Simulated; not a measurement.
# Sc3As: results and run times by method

The system is a crystal of composition Sc3As. A run at the r²SCAN level (4 atoms, 10×10×6 k mesh) needed 13 s, on 1 thread of an Intel Xeon 6975P-C (Granite Rapids).

Starting cell: 4 atoms, space group P4/mmm, edges of 5.027, 5.027 and 4.088 Å, angles of 90°, 25.83 Å³ per atom. Relaxation of cell and atoms, computed with an electronic-structure code. Settings: plane waves to 420 eV with PAW; a 4×4×5 k mesh; no spin polarisation. PBE took 11 s on 1 thread of an Intel Xeon 6975P-C (Granite Rapids). Result: relaxed volume 20.18 Å³/atom, no gap.

Another cell: 4 atoms, space group P4/mmm, edges of 3.731, 3.731 and 6.047 Å, angles of 90°, 21.04 Å³ per atom. Single point with forces and stress, run with an electronic-structure code. Settings: plane waves to 500 eV with PAW; a 10×10×6 k mesh; no spin polarisation. r²SCAN took 13 s on 1 thread of an Intel Xeon 6975P-C (Granite Rapids). Result: no gap, pressure −0.6 GPa, largest force 0.019 eV/Å.

The r²SCAN run was launched with `dft run input.yaml --threads 1 --pin off --max-ram 2560MiB --backend cpu --events-out ev --progress --plain --runs-dir out`.

Times are wall-clock times, each measured once on a host shared with other jobs, which makes it rough. The times of the program are those of a development build of December 2026. Results belong to these settings; their convergence is not shown here.
